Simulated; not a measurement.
GeNO: results and run times by method

GeNO (SMILES [N]#[Ge][O-]) has 3 atoms, and is taken here with a charge of −1 and with spin multiplicity 1. A run at the CCSD(T)/def2-TZVPPD level (131 basis functions) needed 18 s, on 1 thread of an Arm Neoverse N1.

Neighbour distances: Ge–O 1.67 Å, Ge–N 1.66 Å. Single points, run with an electronic-structure code. Each one ran with 1 thread of an Arm Neoverse N1.

Method   Basis                        Energy (hartree)  Correlation energy (hartree)  HOMO–LUMO gap (eV)  Wall time  Notes
PBE0     def2-TZVPD (131 functions)   −2206.59696       –                             4.43                5.7 s      also forces
CCSD(T)  def2-TZVPPD (131 functions)  −2205.39176       −0.75049                      –                   18 s       11 frozen orbitals

No cost ratio is given, since the runs differ in settings.

Another geometry was used too. Neighbour distances: Ge–O 1.63 Å, Ge–N 1.63 Å. Single point, computed with an electronic-structure code. Settings: def2-SVPD (81 functions); no search from other starts. r²SCAN-D4 took 2.8 s on 1 thread of an Arm Neoverse N1. Result: energy −2206.52500 hartree.

The CCSD(T)/def2-TZVPPD run was launched with:
    dft run input.yaml --threads 1 --pin off --max-ram 2610MiB --events-out events.jsonl --progress --plain --runs-dir runs

Times are wall-clock times, each measured once on a host shared with other jobs, which makes it rough. The program was a development build of December 2026, and later builds may differ in speed. Unless noted, its times include a search for a lower state from other starts. The results hold for the settings shown, and need not be converged.
